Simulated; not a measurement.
# CBrISi: results and run times by method

CBrISi (SMILES [C+]#[Si-](Br)I) has 4 atoms, and is taken here as neutral and with spin multiplicity 1. A run at the r²SCAN-D4/def2-SVP level (90 basis functions) finished in 1.4 s, on 1 thread of an Intel Xeon 6975P-C (Granite Rapids).

Neighbour distances: Si–I 2.47 Å, Si–Br 2.23 Å, Si–C 1.76 Å. Single points, computed with an electronic-structure code. Each one ran with 1 thread of an Intel Xeon 6975P-C (Granite Rapids).
- r²SCAN-D4 (def2-SVP, 90 functions; no search from other starts; core potential): 1.4 s; energy −3198.93822 hartree
- HF (STO-3G, 59 functions): 0.62 s; energy −9718.19896 hartree

No cost ratio is given, since the runs differ in settings.

The r²SCAN-D4/def2-SVP run was launched with `dft run input.yaml --threads 1 --pin off --max-ram 2610MiB --events-out events.jsonl --progress --plain --runs-dir runs`.

Each time is the wall time of a single run on a host shared with other jobs, which makes it rough. The times of the program are those of a development build of December 2026. Unless noted, its times include a search for a lower state from other starts. The results hold for the settings shown, and need not be converged.
